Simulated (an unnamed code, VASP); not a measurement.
# Timings for IrO: PBE, HSE06 and more

The system is a crystal of composition IrO. A run at the HSE06 level (2 atoms, 6×6×6 k mesh) finished in 59 s in the unnamed code, on 1 thread of an AMD EPYC 7R43 (Zen 3).

Cell: 2 atoms, space group F-43m, edges of 3.373 Å, angles of 60°, 13.56 Å³ per atom. Single points with forces and stress, computed with the unnamed code. Hardware for each run: 1 thread of an AMD EPYC 7R43 (Zen 3).

| Method | Basis | k mesh | Gap (eV) | Pressure (GPa) | Net moment (μB) | Wall time | Notes |
| --- | --- | --- | --- | --- | --- | --- | --- |
| PBE+U | PAW, 420 eV | 16×16×16 | none | 1.1 | – | 13 s | U = 4 eV on Ir; no spin polarisation |
| r²SCAN | PAW, 500 eV | 16×16×16 | none | −4.7 | – | 14 s | no spin polarisation |
| HSE06 | PAW, 420 eV | 6×6×6 | none | −3.8 | 1.39 | 59 s | spin-polarised; also populations |

No ratio to PBE+U is drawn for r²SCAN or HSE06, since the runs differ in settings.

Starting cell: 2 atoms, space group F-43m, edges of 3.344 Å, angles of 60°, 13.22 Å³ per atom. Relaxation of cell and atoms, computed with VASP 6.6.1. Settings: plane waves to 600 eV with PAW (Ir, O); a 16×16×16 k mesh; no spin polarisation; r²SCAN. Result: relaxed volume 13.36 Å³/atom, no gap.

r²SCAN includes a first step with PBE.

The HSE06 run was launched with `dft run input.yaml --threads 1 --pin off --max-ram 2560MiB --backend cpu --events-out ev --progress --plain --runs-dir out`.

Times are wall-clock times, each measured once on a host shared with other jobs, which makes it rough. The unnamed code was a development build of December 2026, and later builds may differ in speed. Some runs may not have reached the lowest state. The results hold for the settings shown, and need not be converged.
